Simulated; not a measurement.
# C2H6F2O2Ti: results and run times by method

C2H6F2O2Ti has 13 atoms, and is taken here as neutral and with spin multiplicity 1. A run at the CCSD(T)/def2-SVP level (145 basis functions) took 63 s, on 4 threads of an Arm Neoverse V1, building on an earlier run. Every run below took under five minutes.

Neighbour distances: Ti–F 1.77 Å, Ti–O 1.77 Å, C–O 1.39 Å, C–H 1.11 Å. Single points, computed with an electronic-structure code. Settings: no search from other starts. Hardware for each run: 4 threads of an Arm Neoverse V1.

| Method | Basis | Energy (hartree) | Correlation energy (hartree) | HOMO–LUMO gap (eV) | Dipole (D) | Wall time | Notes |
| --- | --- | --- | --- | --- | --- | --- | --- |
| PBE-D4 | def2-TZVP (267 functions) | −1279.20961 | – | 4.69 | – | 3.7 s | started from an earlier run |
| B97M-V | def2-TZVP (267 functions) | −1279.52957 | – | 5.13 | – | 17 s | started from an earlier run |
| r²SCAN-D4 | def2-TZVP (267 functions) | −1279.64156 | – | 5.05 | – | 8.0 s | started from an earlier run |
| HF | STO-3G (54 functions) | −1262.27001 | – | 18.85 | – | 0.30 s |  |
| PBE0-D4 | def2-TZVP (267 functions) | −1279.20896 | – | 7.12 | 4.11 | 9.0 s | started from an earlier run; also forces |
| r²SCAN0-D4 | def2-TZVP (267 functions) | −1279.53246 | – | 7.40 | – | 9.5 s | started from an earlier run |
| PBE-QIDH | def2-TZVP (267 functions) | −1279.00815 | – | – | – | 11 s | 11 frozen orbitals; started from an earlier run |
| MP2 | def2-TZVP (267 functions) | −1278.35076 | −1.70301 | – | – | 6.5 s | 11 frozen orbitals; started from an earlier run |
| RPA@PBE | def2-TZVP (267 functions) | −1279.12451 | −2.63009 | – | – | 12 s | 11 frozen orbitals; started from an earlier run |
| CCSD(T) | def2-SVP (145 functions) | −1277.43026 | −1.42492 | – | – | 63 s | 11 frozen orbitals; started from an earlier run |

No ratio to PBE-D4/def2-TZVP is drawn for the higher levels, because of different settings or a start from an earlier run.

The CCSD(T)/def2-SVP run was launched with `dft run in.yaml --threads 4 --pin off --events-out ev --progress --plain --max-ram 4787MiB`.

Each time is the wall time of a single run on a host shared with other jobs, which makes it rough. The program was a development build of December 2026, and later builds may differ in speed. The results hold for the settings shown, and need not be converged.
